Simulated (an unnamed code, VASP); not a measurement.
# The cost of calculations on ScTl2P3

The system is a crystal of composition ScTl2P3. A relaxation of cell and atoms at the r²SCAN+rVV10 level (6 atoms, 8×8×8 k mesh) finished in 2.9 min in the unnamed code, on 2 threads of an Arm Neoverse V2.

Starting cell: 6 atoms, space group Immm, edges of 6.864 Å, angles of 147.1°, 133.2° and 58.3°, 21.13 Å³ per atom. Relaxation of cell and atoms, run with the unnamed code. Further output: fields on a grid. Settings: plane waves to 500 eV with PAW; an 8×8×8 k mesh; no spin polarisation. r²SCAN+rVV10 took 2.9 min on 2 threads of an Arm Neoverse V2. Result: relaxed volume 21.52 Å³/atom, no gap.

The cell is the same as at the start above. Single point with forces, stress and fields on a grid, run with VASP 6.6.1. Settings: plane waves to 520 eV with PAW (P, Sc_sv, Tl_d); a 6×6×6 k mesh; no spin polarisation; PBEsol. Result: no gap, pressure 0.1 GPa, largest force 0.009 eV/Å.

A busy host probably lengthened the run of PBEsol.

The r²SCAN+rVV10 run was launched with `dft run input.yaml --threads 2 --pin off --max-ram 2211MiB --backend cpu --events-out ev --progress --plain --runs-dir out`.

Each time is the wall time of a single run on a host shared with other jobs, which makes it rough. The unnamed code was a development build of December 2026, and later builds may differ in speed. The results hold for the settings shown, and need not be converged.
